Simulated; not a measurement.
# C10H23P at 11 levels of theory: results, times and hardware

C10H23P (SMILES CCP(C(C)(C)C)C(C)(C)C) has 34 atoms, and is taken here as neutral and with spin multiplicity 1. A run at the CCSD(T)/def2-TZVPP level (674 basis functions) needed 2.8 min, on one NVIDIA H100 GPU and 11 threads of an AMD EPYC 7R13 (Zen 3). Every run below took under five minutes.

Neighbour distances: C–P 1.86 to 1.89 Å, C–C 1.52 to 1.53 Å, C–H 1.09 to 1.10 Å. Single points, computed with an electronic-structure code. Each one ran with one NVIDIA H100 GPU and 11 threads of an AMD EPYC 7R13 (Zen 3).

| Method | Basis | Energy (hartree) | Correlation energy (hartree) | HOMO–LUMO gap (eV) | Dipole (D) | Wall time | Notes |
| --- | --- | --- | --- | --- | --- | --- | --- |
| LDA | def2-TZVPP (674 functions) | −731.40883 | – | 4.98 | – | 4.0 s |  |
| revPBE-D4 | def2-TZVPP (674 functions) | −736.33153 | – | 5.15 | – | 6.0 s |  |
| B97M-V | def2-TZVPP (674 functions) | −736.36688 | – | 5.46 | – | 5.0 s |  |
| r²SCAN-D4 | def2-TZVPP (674 functions) | −736.16259 | – | 5.73 | 1.22 | 5.5 s | also forces |
| HSE06-D4 | def2-TZVPP (674 functions) | −735.80234 | – | 6.20 | – | 4.7 s |  |
| PBE0-D4 | def2-TZVPP (674 functions) | −735.83755 | – | 6.96 | – | 3.4 s |  |
| r²SCANh-D4 | def2-TZVPP (674 functions) | −736.15030 | – | 6.42 | – | 4.7 s |  |
| PBE-QIDH | def2-TZVPP (674 functions) | −735.68082 | – | – | – | 5.5 s | 15 frozen orbitals |
| MP2 | def2-QZVPP (1330 functions) | −735.04777 | −2.07059 | – | – | 12 s | 15 frozen orbitals |
| RPA@PBE | def2-TZVPP (674 functions) | −736.11794 | −3.28070 | – | – | 8.0 s | 15 frozen orbitals |
| CCSD(T) | def2-TZVPP (674 functions) | −735.10216 | −2.15311 | – | – | 2.8 min | 15 frozen orbitals |

No ratio to LDA/def2-TZVPP is drawn for the higher levels, because of different settings or a GPU on a shared host.

The CCSD(T)/def2-TZVPP run was launched with `dft run in.yaml --threads 11 --pin off --events-out ev --progress --plain --max-ram 174080MiB --backend cuda --devices 0, --max-vram 75GiB`.

Times are wall-clock times, each measured once on a shared host, where other jobs can slow it. The times of the program are those of a development build of December 2026. Unless noted, its times include a search for a lower state from other starts. Results belong to these settings; their convergence is not shown here.
